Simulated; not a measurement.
# CH8BF3Si3: results and run times by method

CH8BF3Si3 (SMILES B[SiH2][SiH2][SiH2]C(F)(F)F) has 16 atoms, and is taken here as neutral and with spin multiplicity 1. A run at the CCSD(T)/def2-SVP level (164 basis functions) took 79 s, on 2 threads of an Intel Xeon at 2.7 GHz. Every run below took under five minutes.

Neighbour distances include: Si–Si 2.35 Å, Si–C 1.94 Å, B–Si 2.02 Å, C–F 1.33 to 1.37 Å. Single points, computed with an electronic-structure code. Hardware for each run: 2 threads of an Intel Xeon at 2.7 GHz.
- MP2 (def2-TZVPP, 393 functions; 20 frozen orbitals): 26 s; energy −1233.84783 hartree, correlation energy −1.37321 hartree
- CCSD(T) (def2-SVP, 164 functions; 20 frozen orbitals): 79 s; energy −1232.89522 hartree, correlation energy −1.17337 hartree

No ratio is drawn from the two times, since the runs differ in settings.

Another geometry was used too. Neighbour distances include: Si–Si 2.32 to 2.36 Å, Si–C 1.95 Å, B–Si 1.94 Å, C–F 1.34 to 1.36 Å. Single point, computed with an electronic-structure code. Settings: def2-SVP (164 functions); no search from other starts. r²SCAN-D4 took 3.9 s on 2 threads of an Intel Xeon at 2.7 GHz. Result: energy −1234.92950 hartree, HOMO–LUMO gap 4.31 eV.

The CCSD(T)/def2-SVP run was launched with `dft run input.yaml --threads 2 --pin off --max-ram 5220MiB --events-out events.jsonl --progress --plain --runs-dir runs`.

Times are wall-clock times, each measured once on a shared host, where other jobs can slow it. The times of the program are those of a development build of December 2026. Unless noted, its times include a search for a lower state from other starts. Results belong to these settings; their convergence is not shown here.
